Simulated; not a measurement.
# How long does CCSD(T) take for Si2H6SO?

Si2H6SO (SMILES O[SiH2][SiH2]S) has 10 atoms, and is taken here as neutral and with spin multiplicity 1. A run at the CCSD(T)/def2-TZVPP level (241 basis functions) finished in 6.3 min, on 2 threads of an Arm Neoverse V2.

Neighbour distances include: Si–S 2.16 Å, Si–Si 2.34 Å, Si–O 1.65 Å, S–H 1.34 Å. Single points, computed with an electronic-structure code. Each run used 2 threads of an Arm Neoverse V2.

| Method | Basis | Energy (hartree) | Correlation energy (hartree) | HOMO–LUMO gap (eV) | Dipole (D) | Wall time | Notes |
| --- | --- | --- | --- | --- | --- | --- | --- |
| LDA | def2-TZVPP (241 functions) | −1051.86972 | – | 4.54 | – | 1.7 s |  |
| BLYP-D4 | def2-TZVPP (241 functions) | −1056.13018 | – | 4.69 | – | 2.8 s |  |
| B97M-V | def2-TZVPP (241 functions) | −1055.87178 | – | 5.20 | – | 14 s |  |
| r²SCAN-D4 | def2-TZVPP (241 functions) | −1056.02746 | – | 5.23 | 1.09 | 7.0 s | also forces |
| HSE06-D4 | def2-TZVPP (241 functions) | −1055.65967 | – | 5.89 | – | 4.6 s |  |
| PBE0-D4 | def2-TZVPP (241 functions) | −1055.68454 | – | 6.66 | – | 4.3 s |  |
| ωB97X-V | def2-TZVPP (241 functions) | −1055.96633 | – | 10.94 | – | 12 s |  |
| PBE-QIDH | def2-TZVPP (241 functions) | −1055.41243 | – | – | – | 7.0 s | 16 frozen orbitals |
| MP2 | def2-QZVPP (447 functions) | −1054.65134 | −0.72472 | – | – | 25 s | 16 frozen orbitals |
| RPA@PBE | def2-TZVPP (241 functions) | −1054.99981 | −1.16721 | – | – | 6.5 s | 16 frozen orbitals |
| CCSD(T) | def2-TZVPP (241 functions) | −1054.64649 | −0.75306 | – | – | 6.3 min | 16 frozen orbitals |

With matching settings and hardware, PBE-QIDH/def2-TZVPP took about 4.1 times as long as LDA/def2-TZVPP, RPA@PBE/def2-TZVPP about 3.8 times and CCSD(T)/def2-TZVPP about 220 times. No ratio to LDA/def2-TZVPP is drawn for r²SCAN-D4/def2-TZVPP or MP2/def2-QZVPP, since the runs differ in settings.

The CCSD(T)/def2-TZVPP run was launched with `dft run in.yaml --threads 2 --pin off --events-out ev --progress --plain --max-ram 4352MiB`.

Times are wall-clock times, each measured once on a shared host, where other jobs can slow it. The program was a development build of December 2026, and later builds may differ in speed. Unless noted, its times include a search for a lower state from other starts. Results belong to these settings; their convergence is not shown here.
